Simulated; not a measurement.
# What LDA and CCSD(T) cost for NbH4O4Cl

NbH4O4Cl (SMILES [OH][Nb]([OH])([OH])([OH])[Cl]) has 10 atoms, and is taken here as neutral and with spin multiplicity 1. A run at the CCSD(T)/def2-TZVPP level (278 basis functions) needed 11 min, on 4 threads of an Arm Neoverse V2.

Neighbour distances: Nb–Cl 2.42 Å, Nb–O 1.88 to 1.89 Å, O–H 0.96 Å. Single points, run with an electronic-structure code. Settings: core potential. Hardware for each run: 4 threads of an Arm Neoverse V2.

| Method | Basis | Energy (hartree) | Correlation energy (hartree) | HOMO–LUMO gap (eV) | Dipole (D) | Wall time | Notes |
| --- | --- | --- | --- | --- | --- | --- | --- |
| LDA | def2-TZVPP (278 functions) | −817.18428 | – | 4.02 | – | 1.8 s |  |
| revPBE-D4 | def2-TZVPP (278 functions) | −820.80596 | – | 4.07 | – | 2.9 s |  |
| B97M-V | def2-TZVPP (278 functions) | −820.71488 | – | 4.59 | – | 13 s |  |
| r²SCAN-D4 | def2-TZVPP (278 functions) | −820.78502 | – | 4.49 | 1.34 | 8.0 s | also forces |
| HSE06-D4 | def2-TZVPP (278 functions) | −820.40858 | – | 5.51 | – | 4.8 s |  |
| PBE0-D4 | def2-TZVPP (278 functions) | −820.43074 | – | 6.29 | – | 4.6 s |  |
| ωB97X-V | def2-TZVPP (278 functions) | −820.69483 | – | 10.89 | – | 13 s |  |
| B2PLYP | def2-TZVPP (278 functions) | −820.50931 | – | – | – | 9.0 s | 9 frozen orbitals |
| MP2 | def2-QZVPP (499 functions) | −819.85919 | −1.78143 | – | – | 24 s | 9 frozen orbitals |
| RPA@PBE | def2-TZVPP (278 functions) | −820.38954 | −2.45303 | – | – | 8.5 s | 9 frozen orbitals |
| CCSD(T) | def2-TZVPP (278 functions) | −819.74977 | −1.70371 | – | – | 11 min | 9 frozen orbitals |

On like hardware and at like settings, B2PLYP/def2-TZVPP took about 5.0 times as long as LDA/def2-TZVPP, RPA@PBE/def2-TZVPP about 4.7 times and CCSD(T)/def2-TZVPP about 370 times. No ratio to LDA/def2-TZVPP is drawn for r²SCAN-D4/def2-TZVPP or MP2/def2-QZVPP, since the runs differ in settings.

The CCSD(T)/def2-TZVPP run was launched with `dft run in.yaml --threads 4 --pin off --events-out ev --progress --plain --max-ram 11315MiB`.

Times are wall-clock times, each measured once on a shared host, where other jobs can slow it. The program was a development build of December 2026, and later builds may differ in speed. Unless noted, its times include a search for a lower state from other starts. Results belong to these settings; their convergence is not shown here.
